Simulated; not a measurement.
# MgAl3: results and run times by method

MgAl3 has 4 atoms, and is taken here with a charge of +1 and with spin multiplicity 1. A run at the CCSD(T)/def2-TZVPP level (158 basis functions) took 11 s, on 4 threads of an Arm Neoverse V1, building on an earlier run. Every run below took under a minute.

Neighbour distances: Al–Al 2.65 Å, Mg–Al 2.67 to 2.90 Å. Single points, run with an electronic-structure code. Settings: no search from other starts; started from an earlier run. Each one ran with 4 threads of an Arm Neoverse V1.

| Method | Basis | Energy (hartree) | Correlation energy (hartree) | HOMO–LUMO gap (eV) | Wall time | Notes |
| --- | --- | --- | --- | --- | --- | --- |
| PBE-D4 | def2-TZVP (143 functions) | −926.59442 | – | 0.28 | 1.1 s |  |
| r²SCAN-D4 | def2-TZVP (143 functions) | −926.98701 | – | 0.36 | 2.5 s |  |
| PBE0-D4 | def2-TZVP (143 functions) | −926.66268 | – | 1.49 | 1.4 s |  |
| CCSD(T) | def2-TZVPP (158 functions) | −925.53204 | −0.44660 | – | 11 s | 16 frozen orbitals |

No ratio to PBE-D4/def2-TZVP is drawn for r²SCAN-D4/def2-TZVP, PBE0-D4/def2-TZVP or CCSD(T)/def2-TZVPP, because of different settings or a start from an earlier run.

The CCSD(T)/def2-TZVPP run was launched with `dft run in.yaml --threads 4 --pin off --events-out ev --progress --plain --max-ram 3916MiB`.

Times are wall-clock times, each measured once on a shared host, where other jobs can slow it. The program was a development build of December 2026, and later builds may differ in speed. Results belong to these settings; their convergence is not shown here.
